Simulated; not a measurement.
# What r²SCAN and PBE0 cost for Si2H5O

Si2H5O (SMILES [SiH2+]O[SiH3]) has 8 atoms, and is taken here with a charge of +1 and with spin multiplicity 3, which need not be its ground state. A run at the PBE0/def2-TZVPD level (171 basis functions) took 16 s, on 1 thread of an Arm Neoverse V2.

Neighbour distances: Si–O 1.58 to 1.77 Å, Si–H 1.48 to 1.49 Å. Single point, computed with an electronic-structure code. Settings: def2-TZVPD (171 functions); unrestricted. PBE0 took 16 s on 1 thread of an Arm Neoverse V2. Result: energy −656.52380 hartree.

Another geometry was used too. Neighbour distances: Si–O 1.55 to 1.77 Å, Si–H 1.45 to 1.46 Å. Single point, computed with an electronic-structure code. Settings: def2-SVP (75 functions); unrestricted; no search from other starts. r²SCAN-D4 took 4.8 s on 1 thread of an Arm Neoverse V2. Result: energy −656.46305 hartree.

The PBE0/def2-TZVPD run was launched with `dft run input.yaml --threads 1 --pin off --max-ram 2610MiB --events-out events.jsonl --progress --plain --runs-dir runs`.

Times are wall-clock times, each measured once on a host shared with other jobs, which makes it rough. The times of the program are those of a development build of December 2026. Unless noted, its times include a search for a lower state from other starts. The results hold for the settings shown, and need not be converged.
